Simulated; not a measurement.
# What HF and r²SCAN cost for C5H5ClO

C5H5ClO (SMILES OC1=CC=CC1Cl) has 12 atoms, and is taken here as neutral and with spin multiplicity 1. A run at the r²SCAN-D4/def2-SVP level (127 basis functions) took 4.5 s, on 2 threads of an Intel Xeon at 2.5 GHz (Skylake/Cascade Lake). Every run below took under ten seconds.

Neighbour distances include: C–Cl 1.79 Å, C–O 1.34 Å, C–C 1.34 to 1.51 Å, O–H 0.97 Å. Single points, computed with an electronic-structure code. Each run used 2 threads of an Intel Xeon at 2.5 GHz (Skylake/Cascade Lake).
- r²SCAN-D4 (def2-SVP, 127 functions; no search from other starts): 4.5 s; energy −728.39799 hartree, HOMO–LUMO gap 3.17 eV
- HF (STO-3G, 44 functions): 0.75 s; energy −718.29100 hartree

No ratio is drawn from the two times, since the runs differ in settings.

The r²SCAN-D4/def2-SVP run was launched with `dft run input.yaml --threads 2 --pin off --max-ram 5220MiB --events-out events.jsonl --progress --plain --runs-dir runs`.

Times are wall-clock times, each measured once on a host shared with other jobs, which makes it rough. The program was a development build of December 2026, and later builds may differ in speed. Unless noted, its times include a search for a lower state from other starts. Results belong to these settings; their convergence is not shown here.
